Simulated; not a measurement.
# The cost of calculations on SrO2

SrO2 has 3 atoms, and is taken here as neutral and with spin multiplicity 3, which need not be its ground state. A run at the CCSD(T)/def2-TZVPP level (102 basis functions) finished in 5.0 s, on 4 threads of an Arm Neoverse V1, building on an earlier run. Every run below took under ten seconds.

Neighbour distances: Sr–O 2.35 Å, O–O 1.34 Å. Single points, computed with an electronic-structure code. Settings: unrestricted; no search from other starts; core potential; started from an earlier run. Hardware for each run: 4 threads of an Arm Neoverse V1.

| Method | Basis | Energy (hartree) | Correlation energy (hartree) | Wall time | Notes |
| --- | --- | --- | --- | --- | --- |
| LDA | def2-TZVP (95 functions) | −179.98425 | – | 0.45 s |  |
| PBE-D4 | def2-TZVP (95 functions) | −181.00622 | – | 1.0 s |  |
| r²SCAN-D4 | def2-TZVP (95 functions) | −181.09123 | – | 2.0 s |  |
| HF | def2-TZVP (95 functions) | −180.07621 | – | 0.50 s |  |
| BHLYP-D4 | def2-TZVP (95 functions) | −181.01062 | – | 2.0 s |  |
| r²SCAN0-D4 | def2-TZVP (95 functions) | −181.03881 | – | 2.5 s |  |
| r²SCANh-D4 | def2-TZVP (95 functions) | −181.06986 | – | 2.3 s |  |
| MP2 | def2-TZVP (95 functions) | −180.69015 | −0.61393 | 0.50 s | 2 frozen orbitals |
| RPA@PBE | def2-TZVP (95 functions) | −180.97768 | −0.94464 | 1.4 s | 2 frozen orbitals |
| CCSD(T) | def2-TZVPP (102 functions) | −180.77054 | −0.69313 | 5.0 s | 2 frozen orbitals |

No ratio to PBE-D4/def2-TZVP is drawn for the higher levels, because of different settings or a start from an earlier run.

The CCSD(T)/def2-TZVPP run was launched with `dft run in.yaml --threads 4 --pin off --events-out ev --progress --plain --max-ram 3916MiB`.

Times are wall-clock times, each measured once on a host shared with other jobs, which makes it rough. The times of the program are those of a development build of December 2026. Results belong to these settings; their convergence is not shown here.
